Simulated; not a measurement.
# Timings for CGaMgN: HF and r²SCAN

CGaMgN has 4 atoms, and is taken here as neutral and with spin multiplicity 1. A run at the r²SCAN-D4/def2-SVP level (78 basis functions) took 3.3 s, on 1 thread of an Arm Neoverse V1. Every run below took under ten seconds.

Neighbour distances: Ga–N 2.01 Å, Ga–C 2.35 Å, Mg–C 2.20 Å, C–N 1.23 Å. Single points, computed with an electronic-structure code. Each one ran with 1 thread of an Arm Neoverse V1.

| Method | Basis | Energy (hartree) | Wall time | Notes |
| --- | --- | --- | --- | --- |
| r²SCAN-D4 | def2-SVP (78 functions) | −2217.25450 | 3.3 s | no search from other starts |
| HF | STO-3G (37 functions) | −2188.94988 | 1.3 s |  |

No ratio is drawn from the two times, since the runs differ in settings.

The r²SCAN-D4/def2-SVP run was launched with `dft run input.yaml --threads 1 --pin off --max-ram 2610MiB --events-out events.jsonl --progress --plain --runs-dir runs`.

Each time is the wall time of a single run on a shared host, where other jobs can slow it. The times of the program are those of a development build of December 2026. Unless noted, its times include a search for a lower state from other starts. The results hold for the settings shown, and need not be converged.
